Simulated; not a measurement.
# Rb2BrF3 at 2 levels of theory: results, times and hardware

The system is a crystal of composition Rb2BrF3. A run at the r²SCAN level (6 atoms, 8×8×8 k mesh) took 88 s, on 1 thread of an Arm Neoverse V1. Every run below took under ten minutes.

Cell: 6 atoms, space group I-4m2, edges of 9.524 Å, angles of 145.4°, 145.4° and 49.7°, 46.12 Å³ per atom. Single points with forces and stress, run with an electronic-structure code. Settings: an 8×8×8 k mesh; no spin polarisation. Each run used 1 thread of an Arm Neoverse V1.

| Method | Basis | Gap (eV) | Pressure (GPa) | Largest force (eV/Å) | Wall time | Notes |
| --- | --- | --- | --- | --- | --- | --- |
| PBE | PAW, 420 eV | 2.28 | 0.0 | 0.002 | 5.5 min | also bands on a path, DOS, Bader charges, populations and fields on a grid |
| r²SCAN | PAW, 500 eV | 2.74 | −0.5 | 0.307 | 88 s |  |

No cost ratio is given, since the runs differ in settings.

The r²SCAN run was launched with `dft run input.yaml --threads 1 --pin off --max-ram 2560MiB --backend cpu --events-out ev --progress --plain --runs-dir out`.

Each time is the wall time of a single run on a host shared with other jobs, which makes it rough. The program was a development build of December 2026, and later builds may differ in speed. Gaps are read on the k mesh, which can miss the band edges. Results belong to these settings; their convergence is not shown here.
